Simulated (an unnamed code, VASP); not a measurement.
# CoAl at 6 levels of theory: results, times and hardware

The system is a crystal of composition CoAl. A run at the HSE06 level (2 atoms, 6×6×6 k mesh) finished in 1.7 h in VASP, with 1 MPI rank on a virtual AMD Turin.

Starting cell: 2 atoms, space group Pm-3m, edges of 2.819 Å, angles of 90°, 11.21 Å³ per atom. Relaxations of cell and atoms, run with the unnamed code.

| Method | Basis | k mesh | Relaxed volume (Å³/atom) | Gap (eV) | Hardware | Notes |
| --- | --- | --- | --- | --- | --- | --- |
| LDA | PAW (an earlier set), 420 eV | 14×14×14 | 10.90 | none | 2 threads, Intel Xeon Platinum 8259CL (Cascade Lake) | no spin polarisation |
| PBEsol | PAW (an earlier set), 420 eV | 14×14×14 | 11.24 | none | 2 threads, Intel Xeon Platinum 8259CL (Cascade Lake) | no spin polarisation |
| r²SCAN | PAW, 500 eV | 14×14×14 | 11.26 | none | 2 threads, Intel Xeon 6975P-C (Granite Rapids) | no spin polarisation; also fields on a grid |
| PBEsol0 | PAW, 420 eV | 5×5×5 | 10.81 | 1.63 | 2 threads, Arm Neoverse V1 | spin-polarised |

No ratio to LDA is drawn for r²SCAN or PBEsol0, since the runs differ in hardware and settings.

The cell is the same as at the start above. Single points with fields on a grid, computed with VASP 6.6.1.

| Method | Basis | k mesh | Gap (eV) | Pressure (GPa) | Net moment (μB) | Wall time | Hardware | Notes |
| --- | --- | --- | --- | --- | --- | --- | --- | --- |
| PBE-D3(BJ) | PAW (Al, Co), 600 eV | 20×20×20 | none | −0.1 | – | 27 s | 1 MPI rank, Intel Xeon | no spin polarisation |
| r²SCAN | PAW (Al, Co), 520 eV | 6×6×6 | none | 0.9 | – | 17 s | 1 MPI rank, Intel Xeon Platinum 8375C (Ice Lake) | no spin polarisation |
| HSE06 | PAW (Al, Co), 520 eV | 6×6×6 | none | −0.3 | 0.25 | 1.7 h | 1 MPI rank, virtual AMD Turin | spin-polarised; also populations |

No ratio to PBE-D3(BJ) is drawn for r²SCAN or HSE06, since the runs differ in hardware and settings. The times of r²SCAN and HSE06 include a first step with PBE, which took 4.0 s and 38 s. A busy host probably lengthened the run of HSE06.

Each step of the HSE06 run was launched with `mpirun -np 1 vasp_std > vasp.out`.

Each time is the wall time of a single run on a shared host, where other jobs can slow it. The unnamed code was a development build of December 2026. Gaps are read on the k mesh, which can miss the band edges. Some runs may not have reached the lowest state. Results belong to these settings; their convergence is not shown here.
